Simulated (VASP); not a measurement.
# Timings for BBi3TeO9: PBE and r²SCAN

The system is a periodic cell of composition BBi3TeO9. A run at the r²SCAN level (28 atoms, 3×3×4 k mesh) needed 53 min in VASP, with 1 MPI rank on an AMD EPYC (Zen 5).

Cell: 28 atoms, space group P6_3, edges of 8.751, 8.751 and 5.898 Å, angles of 90°, 90° and 120°, 13.97 Å³ per atom. Single points with forces and stress, computed with VASP 6.6.1. Settings: plane waves to 520 eV with PAW (B, Bi_d, O, Te); a 3×3×4 k mesh; no spin polarisation.
- PBE: 8.7 min with 1 MPI rank on an Intel Xeon 6975P-C (Granite Rapids); gap 2.86 eV, pressure 3.3 GPa, largest force 0.074 eV/Å
- r²SCAN (also field gradients): 53 min with 1 MPI rank on an AMD EPYC (Zen 5); gap 3.31 eV, pressure −1.7 GPa, largest force 0.520 eV/Å

No cost ratio is given, since the runs differ in hardware and settings. From PBE to r²SCAN the gap goes from 2.86 to 3.31 eV. The time of r²SCAN includes a first step with PBE, which took 12 min.

Each step of the r²SCAN run was launched with `mpirun -np 1 vasp_std > vasp.out`.

Times are wall-clock times, each measured once on a shared host, where other jobs can slow it. Gaps are read on the k mesh, which can miss the band edges. The results hold for the settings shown, and need not be converged.
